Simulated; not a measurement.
# C3H6Te at 8 levels of theory: results, times and hardware

C3H6Te (SMILES C=C(C)[TeH]) has 10 atoms, and is taken here as neutral and with spin multiplicity 1. A run at the CCSD(T)/def2-TZVPP level (227 basis functions) needed 1.9 min, on 4 threads of an Arm Neoverse V2. Every run below took under five minutes.

Neighbour distances: C–Te 2.11 Å, C–C 1.33 to 1.49 Å, Te–H 1.66 Å, C–H 1.08 to 1.09 Å. Single points, computed with an electronic-structure code. Settings: core potential. Each one ran with 4 threads of an Arm Neoverse V2.

| Method | Basis | Energy (hartree) | Correlation energy (hartree) | HOMO–LUMO gap (eV) | Dipole (D) | Wall time | Notes |
| --- | --- | --- | --- | --- | --- | --- | --- |
| PBE-D4 | def2-TZVPP (227 functions) | −385.79962 | – | 3.57 | 1.00 | 1.8 s | also forces |
| r²SCAN-D4 | def2-TZVPP (227 functions) | −385.99565 | – | 3.98 | 1.09 | 3.5 s | also forces |
| B3LYP-D4 | def2-TZVPP (227 functions) | −386.07490 | – | 4.97 | 0.97 | 3.1 s | also forces |
| PBE0-D4 | def2-TZVPP (227 functions) | −385.83326 | – | 5.41 | – | 1.9 s |  |
| ωB97X-V | def2-TZVPP (227 functions) | −385.91274 | – | 9.61 | – | 5.5 s |  |
| B2PLYP | def2-TZVPP (227 functions) | −385.67494 | – | – | – | 4.0 s | 7 frozen orbitals |
| MP2 | def2-QZVPP (433 functions) | −385.27892 | −1.16452 | – | – | 16 s | 7 frozen orbitals |
| CCSD(T) | def2-TZVPP (227 functions) | −385.12320 | −1.01620 | – | – | 1.9 min | 7 frozen orbitals |

With matching settings and hardware, r²SCAN-D4/def2-TZVPP took about 1.9 times as long as PBE-D4/def2-TZVPP, and B3LYP-D4/def2-TZVPP about 1.7 times. No ratio to PBE-D4/def2-TZVPP is drawn for the other higher levels, since the runs differ in settings.

The CCSD(T)/def2-TZVPP run was launched with `dft run in.yaml --threads 4 --pin off --events-out ev --progress --plain --max-ram 10444MiB`.

Times are wall-clock times, each measured once on a shared host, where other jobs can slow it. The program was a development build of December 2026, and later builds may differ in speed. Unless noted, its times include a search for a lower state from other starts. Results belong to these settings; their convergence is not shown here.
